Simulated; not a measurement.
# Timings for CH6BOSi: BLYP, CCSD(T) and more

CH6BOSi (SMILES C[B]O[SiH3]) has 10 atoms, and is taken here as neutral and with spin multiplicity 2. A run at the CCSD(T)/def2-TZVPP level (219 basis functions) took 5.7 min, on 4 threads of an Arm Neoverse N1. Every run below took under ten minutes.

Neighbour distances include: Si–O 1.67 Å, B–O 1.34 Å, B–C 1.56 Å, Si–H 1.48 Å. Single points, run with an electronic-structure code. Settings: unrestricted. Each one ran with 4 threads of an Arm Neoverse N1.

| Method | Basis | Energy (hartree) | Correlation energy (hartree) | Dipole (D) | Wall time | Notes |
| --- | --- | --- | --- | --- | --- | --- |
| BLYP-D4 | def2-TZVPP (219 functions) | −431.32042 | – | – | 4.2 s |  |
| revPBE-D4 | def2-TZVPP (219 functions) | −431.27146 | – | – | 3.9 s |  |
| B97M-V | def2-TZVPP (219 functions) | −431.27657 | – | – | 16 s |  |
| r²SCAN-D4 | def2-TZVPP (219 functions) | −431.25842 | – | 0.38 | 10 s | also forces |
| CAM-B3LYP-D4 | def2-TZVPP (219 functions) | −431.31076 | – | – | 6.5 s |  |
| HSE06-D4 | def2-TZVPP (219 functions) | −431.05868 | – | – | 6.0 s |  |
| PBE0-D4 | def2-TZVPP (219 functions) | −431.07378 | – | – | 5.5 s |  |
| B2PLYP | def2-TZVPP (219 functions) | −431.12722 | – | – | 8.5 s | 8 frozen orbitals |
| MP2 | def2-QZVPP (421 functions) | −430.62053 | −0.65381 | – | 30 s | 8 frozen orbitals |
| RPA@PBE | def2-TZVPP (219 functions) | −430.96155 | −1.06100 | – | 7.5 s | 8 frozen orbitals |
| CCSD(T) | def2-TZVPP (219 functions) | −430.62588 | −0.67564 | – | 5.7 min | 8 frozen orbitals |

No ratio to BLYP-D4/def2-TZVPP is drawn for the higher levels, because of different settings or searches for a lower state.

The CCSD(T)/def2-TZVPP run was launched with `dft run in.yaml --threads 4 --pin off --events-out ev --progress --plain --max-ram 10444MiB`.

Times are wall-clock times, each measured once on a shared host, where other jobs can slow it. The times of the program are those of a development build of December 2026. Unless noted, its times include a search for a lower state from other starts. Results belong to these settings; their convergence is not shown here.
